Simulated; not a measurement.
# Timings for CHOSi: PBE, CCSD(T) and more

CHOSi has 4 atoms, and is taken here as neutral and with spin multiplicity 4, which need not be its ground state. A run at the CCSD(T)/def2-QZVPP level (214 basis functions) needed 45 s, on 4 threads of an Arm Neoverse V2. Every run below took under five minutes.

Neighbour distances: C–O 1.13 Å, Si–H 1.53 Å. No bond of normal length joins CO and SiH, which come within 2.50 Å. Single points, run with an electronic-structure code.

| Method | Basis | Energy (hartree) | Correlation energy (hartree) | Wall time | Hardware | Notes |
| --- | --- | --- | --- | --- | --- | --- |
| PBE | cc-pVDZ (51 functions) | −402.94854 | – | 1.1 s | 1 thread, Arm Neoverse V1 | unrestricted |
| B97M-V | cc-pVDZ (51 functions) | −403.12888 | – | 4.7 s | 1 thread, Arm Neoverse V1 | unrestricted |
| r²SCAN | cc-pVDZ (51 functions) | −403.14190 | – | 2.7 s | 1 thread, Arm Neoverse V1 | unrestricted |
| HF | cc-pVDZ (51 functions) | −402.11711 | – | 0.45 s | 1 thread, Arm Neoverse V1 | unrestricted |
| B3LYP | cc-pVDZ (51 functions) | −403.23947 | – | 1.6 s | 1 thread, Arm Neoverse V1 | unrestricted |
| PBE0 | cc-pVDZ (51 functions) | −402.97669 | – | 1.7 s | 1 thread, Arm Neoverse V1 | unrestricted |
| ωB97M-V | cc-pVDZ (51 functions) | −403.16952 | – | 7.0 s | 1 thread, Arm Neoverse V1 | unrestricted |
| B2PLYP | cc-pVDZ (51 functions) | −403.00217 | – | 2.0 s | 1 thread, Arm Neoverse V1 | 7 frozen orbitals; unrestricted |
| MP2 | cc-pVDZ (51 functions) | −402.45670 | −0.34068 | 0.99 s | 1 thread, Arm Neoverse V1 | 7 frozen orbitals; restricted open-shell; also forces |
| RPA@PBE | cc-pVDZ (51 functions) | −402.65139 | −0.56365 | 2.2 s | 1 thread, Arm Neoverse V1 | 7 frozen orbitals; unrestricted |
| CCSD(T) | cc-pVDZ (51 functions) | −402.49405 | −0.37694 | 1.6 s | 1 thread, Arm Neoverse V1 | 7 frozen orbitals; unrestricted |
| CCSD(T) | def2-TZVPP (118 functions) | −402.61765 | −0.46051 | 6.5 s | 1 × NVIDIA H100 + 2 threads, AMD EPYC 7R13 (Zen 3) | 7 frozen orbitals; unrestricted |
| CCSD(T) | def2-QZVPP (214 functions) | −402.65978 | −0.48945 | 45 s | 4 threads, Arm Neoverse V2 | 7 frozen orbitals; unrestricted |
| CCSDT(Q) | cc-pVDZ (51 functions) | −402.49619 | −0.37907 | 68 s | 1 thread, Arm Neoverse V1 | 7 frozen orbitals; unrestricted |

No ratio to PBE/cc-pVDZ is drawn for the higher levels, because of different hardware or settings or searches for a lower state. CCSDT(Q)/cc-pVDZ lies 2.14 millihartree below CCSD(T)/cc-pVDZ.

The CCSD(T)/def2-QZVPP run was launched with `dft run in.yaml --threads 4 --pin off --events-out ev --progress --plain --max-ram 9574MiB`.

Times are wall-clock times, each measured once on a host shared with other jobs, which makes it rough. Other jobs may have used the GPU too. The times of the program are those of a development build of December 2026. Unless noted, its times include a search for a lower state from other starts. The results hold for the settings shown, and need not be converged.
